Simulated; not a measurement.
The cost of calculations on RbMgAlF6

The system is a crystal of composition RbMgAlF6. A run at the r²SCAN level (18 atoms, 5×5×5 k mesh) finished in 88 s, on 1 thread of an Intel Xeon Platinum 8488C (Sapphire Rapids). Every run below took under five minutes.

Cell: 18 atoms, space group Imma, edges of 7.157 Å, angles of 120.4°, 119.4° and 90.1°, 14.42 Å³ per atom. Single points with forces, stress, populations and field gradients, computed with an electronic-structure code. Settings: a 5×5×5 k mesh; no spin polarisation. Hardware for each run: 1 thread of an Intel Xeon Platinum 8488C (Sapphire Rapids).

Method  Basis        Gap (eV)  Pressure (GPa)  Largest force (eV/Å)  Wall time  Notes
PBE     PAW, 420 eV  6.51      0.2             0.027                 57 s       also fields on a grid
PBEsol  PAW, 420 eV  6.40      −2.4            0.117                 43 s
r²SCAN  PAW, 500 eV  7.35      −3.5            0.222                 88 s       also fields on a grid

No ratio to PBE is drawn for r²SCAN, since the runs differ in settings.

The r²SCAN run was launched with:
    dft run input.yaml --threads 1 --pin off --max-ram 2560MiB --backend cpu --events-out ev --progress --plain --runs-dir out

Each time is the wall time of a single run on a shared host, where other jobs can slow it. The times of the program are those of a development build of December 2026. Gaps are read on the k mesh, which can miss the band edges. The results hold for the settings shown, and need not be converged.
